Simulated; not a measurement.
# C3H3BBrNO at 3 levels of theory: results, times and hardware

C3H3BBrNO (SMILES Bc1ncoc1Br) has 10 atoms, and is taken here as neutral and with spin multiplicity 1. A run at the CCSD(T)/def2-SVP level (131 basis functions) took 16 s, on 2 threads of an Intel Xeon 6975P-C (Granite Rapids). Every run below took under a minute.

Neighbour distances include: C–Br 1.85 Å, C–O 1.35 to 1.38 Å, C–N 1.28 to 1.41 Å, C–C 1.39 Å. Single points, run with an electronic-structure code. Each one ran with 2 threads of an Intel Xeon 6975P-C (Granite Rapids).

| Method | Basis | Energy (hartree) | Correlation energy (hartree) | Wall time | Notes |
| --- | --- | --- | --- | --- | --- |
| MP2 | def2-TZVPP (276 functions) | −2843.08409 | −1.26631 | 11 s | 15 frozen orbitals |
| CCSD(T) | def2-SVP (131 functions) | −2842.29429 | −1.10371 | 16 s | 15 frozen orbitals |

No cost ratio is given, since the runs differ in settings.

Another geometry was used too. Neighbour distances include: C–Br 1.85 Å, C–O 1.34 to 1.35 Å, C–N 1.28 to 1.38 Å, C–C 1.38 Å. Single point, run with an electronic-structure code. Settings: def2-SVP (131 functions); no search from other starts. r²SCAN-D4 took 1.4 s on 2 threads of an Intel Xeon 6975P-C (Granite Rapids). Result: energy −2844.38902 hartree, HOMO–LUMO gap 3.86 eV.

The CCSD(T)/def2-SVP run was launched with `dft run input.yaml --threads 2 --pin off --max-ram 5220MiB --events-out events.jsonl --progress --plain --runs-dir runs`.

Each time is the wall time of a single run on a shared host, where other jobs can slow it. The program was a development build of December 2026, and later builds may differ in speed. Unless noted, its times include a search for a lower state from other starts. The results hold for the settings shown, and need not be converged.
